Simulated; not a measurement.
# What PBE and HSE06 cost for In16AlO24

The system is a supercell of composition In16AlO24 with a charge of +1 per cell. A run at the HSE06 level (41 atoms, 1×1×1 shifted k mesh) needed 28 s, on 8 threads of an Intel Xeon 6975P-C (Granite Rapids), building on an earlier run. Every run below took under a minute.

Cell: 41 atoms, edges of 8.911 Å, angles of 109.5°, 13.28 Å³ per atom. Single points with forces, populations and analysis of states, run with an electronic-structure code. Settings: plane waves to 420 eV with PAW; no spin polarisation; started from an earlier run. Hardware for each run: 8 threads of an Intel Xeon 6975P-C (Granite Rapids).
- PBE (2×2×2 shifted mesh): 8.5 s; gap 0.93 eV, largest force 0.705 eV/Å
- HSE06 (1×1×1 shifted mesh): 28 s; gap 2.21 eV, largest force 0.241 eV/Å

No cost ratio is given, since the runs differ in settings.

The HSE06 run was launched with `dft run input.yaml --threads 8 --pin off --max-ram 18841MiB --backend cpu --events-out ev --progress --plain --runs-dir out`.

Each time is the wall time of a single run on a shared host, where other jobs can slow it. The times of the program are those of a development build of December 2026. Gaps lie between the cell's highest filled and lowest empty level on the k mesh. The 1×1×1 mesh is coarse, and a denser one would cost more. Results belong to these settings; their convergence is not shown here.
